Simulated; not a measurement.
# Timings for C4H7N: PBE, CCSD(T) and more

C4H7N (SMILES C=CC(C)=N) has 12 atoms, and is taken here as neutral and with spin multiplicity 1. A run at the CCSD(T)/def2-TZVPP level (253 basis functions) took 36 s, on 4 threads of an Intel Xeon 6975P-C (Granite Rapids). Every run below took under a minute.

Neighbour distances: C–N 1.27 Å, C–C 1.33 to 1.50 Å, N–H 1.02 Å, C–H 1.08 to 1.09 Å. Single points, run with an electronic-structure code. Each one ran with 4 threads of an Intel Xeon 6975P-C (Granite Rapids).

| Method | Basis | Energy (hartree) | Correlation energy (hartree) | HOMO–LUMO gap (eV) | Dipole (D) | Wall time | Notes |
| --- | --- | --- | --- | --- | --- | --- | --- |
| PBE-D4 | def2-TZVPP (253 functions) | −211.16155 | – | 3.81 | 2.27 | 1.4 s | also forces |
| r²SCAN-D4 | def2-TZVPP (253 functions) | −211.30620 | – | 4.28 | 2.34 | 2.0 s | also forces |
| PBE0-D4 | def2-TZVPP (253 functions) | −211.18093 | – | 6.31 | – | 1.4 s |  |
| ωB97M-V | def2-TZVPP (253 functions) | −211.33423 | – | 10.83 | 2.37 | 4.6 s | also forces |
| ωB97X-V | def2-TZVPP (253 functions) | −211.36837 | – | 11.00 | – | 3.2 s |  |
| B2PLYP | def2-TZVPP (253 functions) | −211.24553 | – | – | – | 3.1 s | 5 frozen orbitals |
| MP2 | def2-QZVPP (495 functions) | −210.96616 | −0.91415 | – | – | 15 s | 5 frozen orbitals |
| CCSD(T) | def2-TZVPP (253 functions) | −210.98069 | −0.93824 | – | – | 36 s | 5 frozen orbitals |

At the same numerical settings on the same kind of machine, r²SCAN-D4/def2-TZVPP took about 1.5 times as long as PBE-D4/def2-TZVPP, and ωB97M-V/def2-TZVPP about 3.4 times. No ratio to PBE-D4/def2-TZVPP is drawn for the other higher levels, since the runs differ in settings.

The CCSD(T)/def2-TZVPP run was launched with `dft run in.yaml --threads 4 --pin off --events-out ev --progress --plain --max-ram 10444MiB`.

Times are wall-clock times, each measured once on a shared host, where other jobs can slow it. The times of the program are those of a development build of December 2026. Unless noted, its times include a search for a lower state from other starts. The results hold for the settings shown, and need not be converged.
